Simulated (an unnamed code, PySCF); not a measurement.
# C6H6F at 8 levels of theory: results, times and hardware

C6H6F (SMILES [F+]=C1C=CC=CC1) has 13 atoms, and is taken here with a charge of +1 and with spin multiplicity 1.

Neighbour distances: C–F 1.29 Å, C–C 1.36 to 1.47 Å, C–H 1.09 to 1.11 Å. Single points, computed with PySCF 2.14.0 (with in-house routines). Settings: def2-TZVP (253 functions); density fitting. Hardware for each run: 1 thread of an Arm Neoverse V2.

| Method | Energy (hartree) | HOMO–LUMO gap (eV) | Wall time |
| --- | --- | --- | --- |
| BLYP-D3(BJ) | −331.83400 | 2.80 | 30 s |
| OPBE | −331.76560 | 2.88 | 32 s |
| TPSS-D3(BJ) | −331.98175 | 2.91 | 48 s |
| B3LYP-D3(BJ) | −331.93800 | 4.23 | 14 s |
| PBE0-D3(BJ) | −331.54664 | 4.63 | 15 s |
| ωB97X-D3(BJ) | −332.02807 | 8.85 | 17 s |

At the same numerical settings on the same kind of machine, PBE0-D3(BJ) took about 0.49 times as long as BLYP-D3(BJ). A ratio under one can come from fewer iterations or a quieter host. No ratio to BLYP-D3(BJ) is drawn for TPSS-D3(BJ), since the runs differ in settings.

Another geometry was used too. Neighbour distances: C–F 1.30 Å, C–C 1.37 to 1.48 Å, C–H 1.09 to 1.11 Å. Single points, run with the unnamed code. Each run used 2 threads of an Intel Xeon at 2.7 GHz.

| Method | Basis | Energy (hartree) | Correlation energy (hartree) | Notes |
| --- | --- | --- | --- | --- |
| MP2 | def2-TZVPP (301 functions) | −331.15120 | −1.16384 | 7 frozen orbitals |
| CCSD(T) | def2-SVP (128 functions) | −330.63574 | −1.02850 | 7 frozen orbitals |

The CCSD(T)/def2-SVP run was launched with `dft run input.yaml --threads 2 --pin off --max-ram 4350MiB --events-out events.jsonl --progress --plain --runs-dir runs`.

Each time is the wall time of a single run on a host shared with other jobs, which makes it rough. Results belong to these settings; their convergence is not shown here.
